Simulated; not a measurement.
# The cost of calculations on Si3NH6

Si3NH6 (SMILES [SiH2]=[Si]=[NH+][SiH3]) has 10 atoms, and is taken here with a charge of +1 and with spin multiplicity 1. A run at the r²SCAN-D4/def2-SVP level (98 basis functions) finished in 1.8 s, on 1 thread of an Intel Xeon 6975P-C (Granite Rapids). Every run below took under ten seconds.

Neighbour distances: Si–Si 2.31 Å, Si–N 1.70 to 1.79 Å, Si–H 1.46 to 1.49 Å, N–H 1.01 Å. Single points, run with an electronic-structure code. Hardware for each run: 1 thread of an Intel Xeon 6975P-C (Granite Rapids).
- r²SCAN-D4 (def2-SVP, 98 functions; no search from other starts): 1.8 s; energy −926.07124 hartree, HOMO–LUMO gap 0.60 eV
- HF (STO-3G, 38 functions): 0.18 s; energy −913.84737 hartree

No ratio is drawn from the two times, since the runs differ in settings.

The r²SCAN-D4/def2-SVP run was launched with `dft run input.yaml --threads 1 --pin off --max-ram 2610MiB --events-out events.jsonl --progress --plain --runs-dir runs`.

Each time is the wall time of a single run on a shared host, where other jobs can slow it. The program was a development build of December 2026, and later builds may differ in speed. Unless noted, its times include a search for a lower state from other starts. Results belong to these settings; their convergence is not shown here.
